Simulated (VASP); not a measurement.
# CaPd3B: results and run times by method

The system is a crystal of composition CaPd3B. A run at the r²SCAN level (5 atoms, 5×5×5 k mesh) took 74 s in VASP, with 1 MPI rank on an AMD EPYC (Zen 5). Every run below took under five minutes.

Cell: 5 atoms, space group Pm-3m, edges of 4.278 Å, angles of 90°, 15.66 Å³ per atom. Single points, computed with VASP 6.6.1. Settings: no spin polarisation.

| Method | Basis | k mesh | Gap (eV) | Pressure (GPa) | Wall time | Hardware | Notes |
| --- | --- | --- | --- | --- | --- | --- | --- |
| LDA | PAW (B, Ca_sv, Pd), 520 eV | 7×7×7 | none | −7.2 | 27 s | 1 MPI rank, Intel Xeon Platinum 8375C (Ice Lake) |  |
| r²SCAN | PAW (B, Ca_sv, Pd), 550 eV | 5×5×5 | none | −0.1 | 74 s | 1 MPI rank, AMD EPYC (Zen 5) | also fields on a grid |

No cost ratio is given, since the runs differ in hardware and settings. The time of r²SCAN includes a first step with PBE, which took 23 s.

Each step of the r²SCAN run was launched with `mpirun -np 1 vasp_std > vasp.out`.

Times are wall-clock times, each measured once on a shared host, where other jobs can slow it. The results hold for the settings shown, and need not be converged.
